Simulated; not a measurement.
# FeCl3 at 3 levels of theory: results, times and hardware

FeCl3 has 4 atoms, and is taken here with a charge of +1 and with spin multiplicity 7, which need not be its ground state. A run at the PBE0-D4/def2-TZVP level (156 basis functions) needed 6.5 s, on 4 threads of an Arm Neoverse V1. Every run below took under ten seconds.

Neighbour distances: Fe–Cl 2.14 Å. Single points, computed with an electronic-structure code. Settings: def2-TZVP (156 functions); unrestricted; no search from other starts. Hardware for each run: 4 threads of an Arm Neoverse V1.
- PBE-D4 (started from an earlier run): 2.8 s; energy −2643.32760 hartree
- r²SCAN-D4 (started from an earlier run): 7.0 s; energy −2644.01186 hartree
- PBE0-D4: 6.5 s; energy −2643.41752 hartree

No ratio to PBE-D4 is drawn for r²SCAN-D4 or PBE0-D4, because of different settings or a start from an earlier run.

The PBE0-D4 run was launched with `dft run in.yaml --threads 4 --pin off --events-out ev --progress --plain --max-ram 3916MiB`.

Each time is the wall time of a single run on a shared host, where other jobs can slow it. The times of the program are those of a development build of December 2026. The results hold for the settings shown, and need not be converged.
